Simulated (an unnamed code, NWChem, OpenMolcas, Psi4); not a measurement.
# Timings for C2H2F4: PBE, CCSD(T) and more

C2H2F4 has 8 atoms, and is taken here with a charge of +1 and with spin multiplicity 2. A run at the CCSD(T)/cc-pVDZ level (94 basis functions) finished in 7.5 min in the unnamed code, on 1 thread of an Arm Neoverse V1.

Neighbour distances: C–F 1.33 to 1.36 Å, C–C 1.51 Å, C–H 1.09 Å. Single points, computed with the unnamed code. Settings: cc-pVDZ (94 functions); unrestricted. Each run used 1 thread of an Arm Neoverse V1.

| Method | Energy (hartree) | Correlation energy (hartree) | Wall time | Notes |
| --- | --- | --- | --- | --- |
| PBE | −475.89159 | – | 24 s |  |
| SVWN5 | −473.12646 | – | 13 s |  |
| r²SCAN | −476.14699 | – | 59 s |  |
| HF | −474.19303 | – | 16 s |  |
| HSE06 | −475.85581 | – | 28 s |  |
| PBE0 | −475.87426 | – | 32 s |  |
| ωB97M-V | −476.20769 | – | 5.4 min |  |
| B2PLYP | −475.96283 | – | 47 s | 6 frozen orbitals |
| MP2 | −475.16116 | −0.96812 | 18 s | 6 frozen orbitals |
| RPA@PBE | −475.64997 | −1.54587 | 53 s | 6 frozen orbitals |
| CCSD(T) | −475.23070 | −1.03767 | 7.5 min | 6 frozen orbitals |

No ratio to PBE is drawn for the higher levels, because of different settings or searches for a lower state. MP2 gives 93 % of the correlation energy of CCSD(T).

The geometry is the same as above. Single points, run with Psi4 1.11. Settings: cc-pVDZ (94 functions); unrestricted.

| Method | Energy (hartree) | Notes |
| --- | --- | --- |
| revPBE | −476.20673 | also forces |
| r²SCAN | −476.14700 | also forces |
| B3LYP | −476.33322 | also forces |
| B2PLYP | −475.96288 | 6 frozen orbitals; density fitting for correlation |

With matching settings and hardware, B3LYP took about as long as revPBE. No ratio to revPBE is drawn for r²SCAN or B2PLYP, since the runs differ in hardware or settings.

The geometry is the same as above. Single points, run with OpenMolcas 26.06. Settings: cc-pVDZ (94 functions); unrestricted. Each one ran with 1 thread of an Arm Neoverse V1.

| Method | Energy (hartree) |
| --- | --- |
| PBE | −475.89159 |
| r²SCAN | −476.14699 |
| HF | −474.19062 |
| PBE0 | −475.87426 |

The geometry is the same as above. Single points, run with NWChem 7.3.0. Settings: cc-pVDZ (94 functions); unrestricted.

| Method | Energy (hartree) | Notes |
| --- | --- | --- |
| TPSS | −476.40367 |  |
| PBE0 | −475.87426 |  |
| B2PLYP | −475.96283 | 6 frozen orbitals |

The CCSD(T) run was launched with `dft run molecule.yaml --threads 1 --pin off --max-ram 3480MiB --events-out events.jsonl --progress --plain --runs-dir runs`.

Each time is the wall time of a single run on a shared host, where other jobs can slow it. The times of the unnamed code are those of a development build of December 2026. Unless noted, its times include a search for a lower state from other starts. The results hold for the settings shown, and need not be converged.
